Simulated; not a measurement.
# How long does CCSD(T) take for NaAsH3?

NaAsH3 (SMILES [AsH3].[Na+]) has 5 atoms, and is taken here with a charge of +1 and with spin multiplicity 1. A run at the CCSD(T)/def2-TZVPPD level (140 basis functions) finished in 12 s, on 2 threads of an Intel Xeon Platinum 8488C (Sapphire Rapids).

Neighbour distances: As–H 1.51 Å. No bond of normal length joins Na and AsH3, which come within 3.66 Å. Single points, run with an electronic-structure code. Settings: def2-TZVPPD (140 functions). Hardware for each run: 2 threads of an Intel Xeon Platinum 8488C (Sapphire Rapids).
- PBE-D4: 1.1 s; energy −2399.30294 hartree
- r²SCAN-D4: 1.8 s; energy −2399.72410 hartree
- B3LYP-D4: 1.6 s; energy −2399.82707 hartree
- PBE0-D4: 1.3 s; energy −2399.38843 hartree, HOMO–LUMO gap 5.74 eV
- ωB97M-V: 4.3 s; energy −2399.60841 hartree
- CCSD(T) (10 frozen orbitals): 12 s; energy −2398.10219 hartree, correlation energy −0.48049 hartree

With matching settings and hardware, r²SCAN-D4 took about 1.7 times as long as PBE-D4, ωB97M-V about 4.1 times and CCSD(T) about 11 times.

The CCSD(T) run was launched with `dft run in.yaml --threads 2 --pin off --events-out ev --progress --plain --max-ram 5222MiB`.

Each time is the wall time of a single run on a host shared with other jobs, which makes it rough. The program was a development build of December 2026, and later builds may differ in speed. Unless noted, its times include a search for a lower state from other starts. The results hold for the settings shown, and need not be converged.
